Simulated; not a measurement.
Si5H3 at 3 levels of theory: results, times and hardware

Si5H3 has 8 atoms, and is taken here as neutral and with spin multiplicity 2. A run at the B3LYP-D4/def2-TZVP level (203 basis functions) needed 8.0 s, on 4 threads of an Arm Neoverse V2, building on an earlier run.

Neighbour distances: Si–Si 2.29 to 2.52 Å, Si–H 1.50 to 1.51 Å. Single points, run with an electronic-structure code. Settings: def2-TZVP (203 functions); unrestricted; no search from other starts. Each run used 4 threads of an Arm Neoverse V2.

Method    Energy (hartree)  Wall time  Notes
PBE-D4    −1448.49796       4.4 s      started from an earlier run
B3LYP-D4  −1449.30974       8.0 s      started from an earlier run
PBE0-D4   −1448.61569       10 s

No ratio to PBE-D4 is drawn for B3LYP-D4 or PBE0-D4, because of different settings or a start from an earlier run.

The B3LYP-D4 run was launched with:
    dft run in.yaml --threads 4 --pin off --events-out ev --progress --plain --max-ram 4787MiB

Each time is the wall time of a single run on a host shared with other jobs, which makes it rough. The times of the program are those of a development build of December 2026. The results hold for the settings shown, and need not be converged.
